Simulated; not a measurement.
GeSiNH6F: results and run times by method

GeSiNH6F (SMILES F[SiH2][NH2+][GeH2-]) has 10 atoms, and is taken here as neutral and with spin multiplicity 1. A run at the r²SCAN-D4/def2-SVP level (108 basis functions) took 2.4 s, on 2 threads of an Arm Neoverse V2.

Neighbour distances include: Ge–N 2.33 Å, Si–F 1.62 Å, Si–N 1.76 Å, Ge–H 1.62 Å. Single points, computed with an electronic-structure code. Each one ran with 2 threads of an Arm Neoverse V2.

Method     Basis                     Energy (hartree)  HOMO–LUMO gap (eV)  Wall time  Notes
r²SCAN-D4  def2-SVP (108 functions)  −2524.16715       4.08                2.4 s      no search from other starts
HF         STO-3G (43 functions)     −2492.59738       –                   0.22 s

No cost ratio is given, since the runs differ in settings.

The r²SCAN-D4/def2-SVP run was launched with:
    dft run input.yaml --threads 2 --pin off --max-ram 4350MiB --events-out events.jsonl --progress --plain --runs-dir runs

Each time is the wall time of a single run on a shared host, where other jobs can slow it. The times of the program are those of a development build of December 2026. Unless noted, its times include a search for a lower state from other starts. Results belong to these settings; their convergence is not shown here.
